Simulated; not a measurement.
# C5H5FN2 at 3 levels of theory: results, times and hardware

C5H5FN2 (SMILES Cc1ncc(F)cn1) has 13 atoms, and is taken here as neutral and with spin multiplicity 1. A run at the CCSD(T)/def2-SVP level (137 basis functions) finished in 32 s, on 4 threads of an Arm Neoverse V1. Every run below took under a minute.

Neighbour distances: C–F 1.34 Å, C–N 1.33 to 1.34 Å, C–C 1.39 to 1.50 Å, C–H 1.10 Å. Single points, computed with an electronic-structure code. Hardware for each run: 4 threads of an Arm Neoverse V1.
- MP2 (def2-TZVPP, 318 functions; 8 frozen orbitals): 8.7 s; energy −402.15823 hartree, correlation energy −1.42662 hartree
- CCSD(T) (def2-SVP, 137 functions; 8 frozen orbitals): 32 s; energy −401.50313 hartree, correlation energy −1.23453 hartree

No cost ratio is given, since the runs differ in settings.

Another geometry was used too. Neighbour distances: C–F 1.34 Å, C–N 1.32 to 1.33 Å, C–C 1.39 to 1.49 Å, C–H 1.08 to 1.09 Å. Single point, run with an electronic-structure code. Settings: def2-SVP (137 functions); no search from other starts. r²SCAN-D4 took 3.0 s on 2 threads of an Arm Neoverse V2. Result: energy −402.36326 hartree, HOMO–LUMO gap 3.85 eV.

The CCSD(T)/def2-SVP run was launched with `dft run input.yaml --threads 4 --pin off --max-ram 7830MiB --events-out events.jsonl --progress --plain --runs-dir runs`.

Each time is the wall time of a single run on a shared host, where other jobs can slow it. The times of the program are those of a development build of December 2026. Unless noted, its times include a search for a lower state from other starts. The results hold for the settings shown, and need not be converged.
